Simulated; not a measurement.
# CH2BLiMg: results and run times by method

CH2BLiMg (SMILES [MgH][C+]1[Li-][BH]1) has 6 atoms, and is taken here as neutral and with spin multiplicity 1. A run at the CCSD(T)/def2-TZVPP level (141 basis functions) took 50 s, on 1 thread of an Intel Xeon at 2.5 GHz (Skylake/Cascade Lake). Every run below took under a minute.

Neighbour distances include: Mg–C 2.00 Å, B–C 1.36 Å, Li–C 1.87 Å, Li–B 2.57 Å. Single points, run with an electronic-structure code. Each run used 1 thread of an Intel Xeon at 2.5 GHz (Skylake/Cascade Lake).
- PBE0 (def2-TZVPD, 144 functions; also forces): 8.7 s; energy −271.50586 hartree, HOMO–LUMO gap 4.32 eV, dipole 6.10 D
- CCSD(T) (def2-TZVPP, 141 functions; 3 frozen orbitals): 50 s; energy −271.29078 hartree, correlation energy −0.55466 hartree

No cost ratio is given, since the runs differ in settings.

The CCSD(T)/def2-TZVPP run was launched with `dft run input.yaml --threads 1 --pin off --max-ram 2610MiB --events-out events.jsonl --progress --plain --runs-dir runs`.

Times are wall-clock times, each measured once on a shared host, where other jobs can slow it. The times of the program are those of a development build of December 2026. Unless noted, its times include a search for a lower state from other starts. Results belong to these settings; their convergence is not shown here.
